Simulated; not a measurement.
# Timings for C2H3NOTe: PBE and PBE0

C2H3NOTe (SMILES N=C1OC[Te]1) has 8 atoms, and is taken here as neutral and with spin multiplicity 1. A geometry optimisation at the PBE0-D4/def2-SVP level (97 basis functions) took 19 s, on 2 threads of an Intel Xeon Platinum 8488C (Sapphire Rapids). Every run below took under a minute.

Neighbour distances at the start include: C–Te 2.03 to 2.16 Å, C–O 1.39 to 1.41 Å, C–N 1.25 Å, N–H 1.12 Å. Geometry optimisations, run with an electronic-structure code. Settings: def2-SVP (97 functions); core potential.
- PBE-D4 (unrestricted): 27 s on 2 threads of an Arm Neoverse V1; energy −475.57222 hartree, dipole 2.25 D
- PBE0-D4: 19 s on 2 threads of an Intel Xeon Platinum 8488C (Sapphire Rapids); energy −475.58425 hartree, dipole 2.67 D

No ratio is drawn from the two times, since the runs differ in hardware and settings.

The PBE0-D4 run was launched with `dft run input.yaml --threads 2 --pin off --max-ram 3072MiB --backend cpu --events-out ev --progress --plain --runs-dir out`.

Times are wall-clock times, each measured once on a host shared with other jobs, which makes it rough. The times of the program are those of a development build of December 2026. Unless noted, its times include a search for a lower state from other starts. The results hold for the settings shown, and need not be converged.
